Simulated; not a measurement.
# How long does r²SCAN take for CH2FInSi?

CH2FInSi has 6 atoms, and is taken here as neutral and with spin multiplicity 1. A run at the r²SCAN-D4/def2-SVP level (82 basis functions) finished in 0.85 s, on 2 threads of an Intel Xeon 6975P-C (Granite Rapids).

Neighbour distances: In–F 2.09 Å, Si–C 1.71 Å, Si–H 1.46 Å, C–H 1.09 Å. No bond of normal length joins CH2Si and InF, which come within 2.88 Å. Single points, run with an electronic-structure code. Each one ran with 2 threads of an Intel Xeon 6975P-C (Granite Rapids).

| Method | Basis | Energy (hartree) | HOMO–LUMO gap (eV) | Wall time | Notes |
| --- | --- | --- | --- | --- | --- |
| r²SCAN-D4 | def2-SVP (82 functions) | −618.43204 | 2.21 | 0.85 s | no search from other starts; core potential |
| HF | STO-3G (48 functions) | −6104.76080 | – | 0.62 s |  |

No ratio is drawn from the two times, since the runs differ in settings.

The r²SCAN-D4/def2-SVP run was launched with `dft run input.yaml --threads 2 --pin off --max-ram 4350MiB --events-out events.jsonl --progress --plain --runs-dir runs`.

Times are wall-clock times, each measured once on a shared host, where other jobs can slow it. The program was a development build of December 2026, and later builds may differ in speed. Unless noted, its times include a search for a lower state from other starts. Results belong to these settings; their convergence is not shown here.
